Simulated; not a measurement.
# Timings for Si27C26H: r²SCAN and HSE06

The system is a supercell of composition Si27C26H with a charge of +2 per cell. A run at the HSE06 level (54 atoms, 1×1×1 shifted k mesh) finished in 48 s, on 8 threads of an Intel Xeon 6975P-C (Granite Rapids), building on an earlier run.

Cell: 54 atoms, edges of 9.291 Å, angles of 60°, 10.50 Å³ per atom. Single points with forces, computed with an electronic-structure code. Settings: spin-polarised; total moment held. Hardware for each run: 8 threads of an Intel Xeon 6975P-C (Granite Rapids).

| Method | Basis | k mesh | Gap (eV) | Largest force (eV/Å) | Net moment (μB) | Wall time | Notes |
| --- | --- | --- | --- | --- | --- | --- | --- |
| r²SCAN | PAW (an earlier set), 500 eV | 2×2×2 shifted | 0.29 | 0.161 | 1.00 | 28 s |  |
| HSE06 | PAW (an earlier set), 420 eV | 1×1×1 shifted | – | 0.358 | – | 48 s | started from an earlier run; also populations, field gradients and analysis of states |

No cost ratio is given, since the runs differ in settings. At one k point in this cell, the results of HSE06 may be off.

The HSE06 run was launched with `dft run input.yaml --threads 8 --pin off --max-ram 18841MiB --backend cpu --events-out ev --progress --plain --runs-dir out`.

Each time is the wall time of a single run on a shared host, where other jobs can slow it. The times of the program are those of a development build of December 2026. With spin, its times can include a search for a lower state. Gaps lie between the cell's highest filled and lowest empty level on the k mesh. The 1×1×1 mesh is coarse, and a denser one would cost more. Results belong to these settings; their convergence is not shown here.
